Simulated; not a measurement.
# How long does PBE0 take for C2H9AlAsCl?

C2H9AlAsCl has 14 atoms, and is taken here with a charge of +1 and with spin multiplicity 2. A run at the PBE0/aug-pcseg-2 level (458 basis functions) took 43 s, on 4 threads of an Intel Xeon Platinum 8488C (Sapphire Rapids). Every run below took under a minute.

Neighbour distances include: Al–As 2.70 Å, Al–Cl 2.15 Å, Al–C 1.96 Å, As–H 1.51 Å. Single point with forces, computed with an electronic-structure code. Settings: aug-cc-pVTZ (458 functions); unrestricted. BLYP took 57 s on 4 threads of an Intel Xeon Platinum 8488C (Sapphire Rapids). Result: energy −3019.97829 hartree.

Another geometry was used too. Neighbour distances include: Al–As 2.61 Å, Al–Cl 2.06 Å, Al–C 2.02 to 2.05 Å, As–H 1.60 to 1.71 Å. No bond of normal length joins C2H8AlAsCl and H, which come within 1.35 Å. The geometry need not be a minimum. Single point with forces, computed with an electronic-structure code. Settings: aug-pcseg-2 (458 functions); unrestricted. PBE0 took 43 s on 4 threads of an Intel Xeon Platinum 8488C (Sapphire Rapids). Result: energy −3019.25581 hartree.

The PBE0/aug-pcseg-2 run was launched with `dft run in.yaml --threads 4 --pin off --events-out ev --progress --plain --max-ram 11315MiB`.

Each time is the wall time of a single run on a host shared with other jobs, which makes it rough. The program was a development build of December 2026, and later builds may differ in speed. Unless noted, its times include a search for a lower state from other starts. The results hold for the settings shown, and need not be converged.
